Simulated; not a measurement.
# How long does PBE0 take for C4H12NNb?

C4H12NNb has 18 atoms, and is taken here as neutral and with spin multiplicity 3, which need not be its ground state. A run at the PBE0-D4/def2-TZVP level (267 basis functions) needed 28 s, on 4 threads of an Intel Xeon Platinum 8259CL (Cascade Lake).

Neighbour distances: Nb–N 1.76 Å, Nb–C 2.17 Å, C–N 1.42 Å, C–H 1.11 to 1.12 Å. Single points, run with an electronic-structure code. Settings: def2-TZVP (267 functions); unrestricted; no search from other starts; core potential. Hardware for each run: 4 threads of an Intel Xeon Platinum 8259CL (Cascade Lake).

| Method | Energy (hartree) | Wall time | Notes |
| --- | --- | --- | --- |
| PBE-D4 | −271.08885 | 17 s | started from an earlier run |
| r²SCAN-D4 | −271.24950 | 27 s | started from an earlier run |
| PBE0-D4 | −271.07372 | 28 s |  |

No ratio to PBE-D4 is drawn for r²SCAN-D4 or PBE0-D4, because of different settings or a start from an earlier run.

The PBE0-D4 run was launched with `dft run in.yaml --threads 4 --pin off --events-out ev --progress --plain --max-ram 4787MiB`.

Each time is the wall time of a single run on a host shared with other jobs, which makes it rough. The program was a development build of December 2026, and later builds may differ in speed. The results hold for the settings shown, and need not be converged.
